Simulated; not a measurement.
# What PBEsol and HSE06 cost for Ga47SnO72

The system is a supercell of composition Ga47SnO72. A run at the HSE06 level (120 atoms, 1×1×1 shifted k mesh) finished in 1.9 min, on one NVIDIA GB200 GPU and 8 threads of an Arm Neoverse V2.

Cell: 120 atoms, edges of 12.277, 9.142 and 11.621 Å, angles of 90°, 103.7° and 90°, 10.56 Å³ per atom. Single point with forces, populations and analysis of states, computed with an electronic-structure code. Settings: plane waves to 420 eV with PAW; a 1×1×1 shifted k mesh; spin-polarised; symmetry off. HSE06 took 1.9 min on one NVIDIA GB200 GPU and 8 threads of an Arm Neoverse V2. Result: gap 0.58 eV, largest force 0.387 eV/Å, net moment 1.00 μB.

At one k point in this cell, the results of HSE06 may be off.

Starting cell: 120 atoms, edges of 12.277, 9.142 and 11.621 Å, angles of 90°, 103.7° and 90°, 10.56 Å³ per atom. Its atoms' positions may differ from those above. Relaxation of the atoms, run with an electronic-structure code. Further output: populations. Settings: plane waves to 420 eV with PAW; a 1×1×1 shifted k mesh; spin-polarised; symmetry off. PBEsol took 12 s on one NVIDIA GB200 GPU and 8 threads of an Arm Neoverse V2. Result: gap 0.09 eV, net moment 0.98 μB.

The HSE06 run was launched with `dft run in.yaml --threads 8 --pin off --max-ram 118750MiB --runs-dir r --events-out ev --progress --plain --backend cuda --devices 0, --max-vram 170GiB`.

Times are wall-clock times, each measured once on a host shared with other jobs, which makes it rough. Other jobs may have used the GPU too. The times of the program are those of a development build of December 2026. With spin, its times can include a search for a lower state. Gaps lie between the cell's highest filled and lowest empty level on the k mesh. The results hold for the settings shown, and need not be converged.
